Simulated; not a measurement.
# B6Sb6: results and run times by method

B6Sb6 has 12 atoms, and is taken here as neutral and with spin multiplicity 1. A run at the PBE0-D4/def2-SVP level (240 basis functions) took 15 s, on 4 threads of an Arm Neoverse V2, building on an earlier run. Every run below took under a minute.

Neighbour distances: Sb–Sb 2.84 to 3.31 Å, B–Sb 2.20 to 2.74 Å, B–B 1.57 to 1.83 Å. Single points, run with an electronic-structure code. Settings: def2-SVP (240 functions); no search from other starts; core potential; started from an earlier run. Hardware for each run: 4 threads of an Arm Neoverse V2.

| Method | Energy (hartree) | HOMO–LUMO gap (eV) | Dipole (D) | Wall time | Notes |
| --- | --- | --- | --- | --- | --- |
| PBE-D4 | −1590.35697 | 0.89 | 3.23 | 8.5 s | also forces |
| r²SCAN-D4 | −1591.01840 | 0.97 | – | 17 s |  |
| PBE0-D4 | −1590.41493 | 1.91 | – | 15 s |  |

No ratio to PBE-D4 is drawn for r²SCAN-D4 or PBE0-D4, since the runs differ in settings.

The PBE0-D4 run was launched with `dft run in.yaml --threads 4 --pin off --events-out ev --progress --plain --max-ram 6963MiB`.

Each time is the wall time of a single run on a shared host, where other jobs can slow it. The program was a development build of December 2026, and later builds may differ in speed. Results belong to these settings; their convergence is not shown here.
